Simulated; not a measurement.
# How long does r²SCAN take for SiHSOF?

SiHSOF (SMILES F.O=[Si]=S) has 5 atoms, and is taken here as neutral and with spin multiplicity 1. A run at the r²SCAN-D4/def2-SVP level (69 basis functions) needed 0.90 s, on 1 thread of an Intel Xeon Platinum 8488C (Sapphire Rapids).

Neighbour distances: Si–S 1.96 Å, Si–O 1.50 Å, F–H 0.95 Å. No bond of normal length joins HF and SiSO, which come within 1.60 Å. Single points, computed with an electronic-structure code. Each run used 1 thread of an Intel Xeon Platinum 8488C (Sapphire Rapids).
- r²SCAN-D4 (def2-SVP, 69 functions; no search from other starts): 0.90 s; energy −862.88776 hartree
- HF (STO-3G, 29 functions): 0.12 s; energy −851.11206 hartree

No cost ratio is given, since the runs differ in settings.

The r²SCAN-D4/def2-SVP run was launched with `dft run input.yaml --threads 1 --pin off --max-ram 2610MiB --events-out events.jsonl --progress --plain --runs-dir runs`.

Each time is the wall time of a single run on a shared host, where other jobs can slow it. The program was a development build of December 2026, and later builds may differ in speed. Unless noted, its times include a search for a lower state from other starts. The results hold for the settings shown, and need not be converged.
